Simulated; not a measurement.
# Timings for C6H6SSe: r²SCAN, CCSD(T) and more

C6H6SSe (SMILES C=Cc1ccc(S)[se]1) has 14 atoms, and is taken here as neutral and with spin multiplicity 1. A run at the CCSD(T)/def2-SVP level (164 basis functions) needed 89 s, on 2 threads of an Intel Xeon at 2.7 GHz. Every run below took under five minutes.

Neighbour distances include: C–Se 1.89 to 1.90 Å, C–S 1.76 Å, C–C 1.34 to 1.45 Å, S–H 1.35 Å. Single points, computed with an electronic-structure code. Each one ran with 2 threads of an Intel Xeon at 2.7 GHz.
- MP2 (def2-TZVPP, 360 functions; 20 frozen orbitals): 30 s; energy −3029.52446 hartree, correlation energy −1.40817 hartree
- CCSD(T) (def2-SVP, 164 functions; 20 frozen orbitals): 89 s; energy −3028.68167 hartree, correlation energy −1.25664 hartree

No cost ratio is given, since the runs differ in settings.

Another geometry was used too. Neighbour distances include: C–Se 1.87 to 1.89 Å, C–S 1.76 Å, C–C 1.33 to 1.44 Å, S–H 1.33 Å. Single point, run with an electronic-structure code. Settings: def2-SVP (164 functions); no search from other starts. r²SCAN-D4 took 3.6 s on 2 threads of an Intel Xeon at 2.7 GHz. Result: energy −3031.19893 hartree, HOMO–LUMO gap 3.03 eV.

The CCSD(T)/def2-SVP run was launched with `dft run input.yaml --threads 2 --pin off --max-ram 5220MiB --events-out events.jsonl --progress --plain --runs-dir runs`.

Each time is the wall time of a single run on a host shared with other jobs, which makes it rough. The program was a development build of December 2026, and later builds may differ in speed. Unless noted, its times include a search for a lower state from other starts. Results belong to these settings; their convergence is not shown here.
